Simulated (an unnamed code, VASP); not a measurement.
Cu12Br7Cl5: results and run times by method

The system is an interface cell of composition Cu12Br7Cl5. A run at the HSE06 level (24 atoms, 4×4×1 k mesh) took 16 s in the unnamed code, on one NVIDIA GB200 GPU and 8 threads of an Arm Neoverse V2.

Cell: 24 atoms, edges of 3.740, 3.740 and 34.380 Å, angles of 90°. Single points with forces, populations and analysis of states, computed with the unnamed code. Settings: a 4×4×1 k mesh; no spin polarisation. Each run used one NVIDIA GB200 GPU and 8 threads of an Arm Neoverse V2.

Method  Basis        Gap (eV)  Largest force (eV/Å)  Wall time
r²SCAN  PAW, 500 eV  0.95      0.012                 3.0 s
HSE06   PAW, 420 eV  2.21      0.073                 16 s

No cost ratio is given, since the runs differ in settings.

Another structure of this composition: 24 atoms, edges of 3.740, 3.740 and 33.541 Å, angles of 90°. Single point with forces, stress and fields on a grid, run with VASP 6.6.1. Settings: plane waves to 520 eV with PAW (Br, Cl, Cu); a 6×6×1 k mesh; no spin polarisation. PBEsol result: gap 0.51 eV, largest force 0.219 eV/Å.

The HSE06 run was launched with:
    dft run in.yaml --threads 8 --pin off --max-ram 118750MiB --runs-dir r --events-out ev --progress --plain --backend cuda --devices 0, --max-vram 170GiB

Times are wall-clock times, each measured once on a shared host, where other jobs can slow it. Other jobs may have used the GPU too. The unnamed code was a development build of December 2026, and later builds may differ in speed. Gaps lie between the cell's highest filled and lowest empty level on the k mesh. Results belong to these settings; their convergence is not shown here.
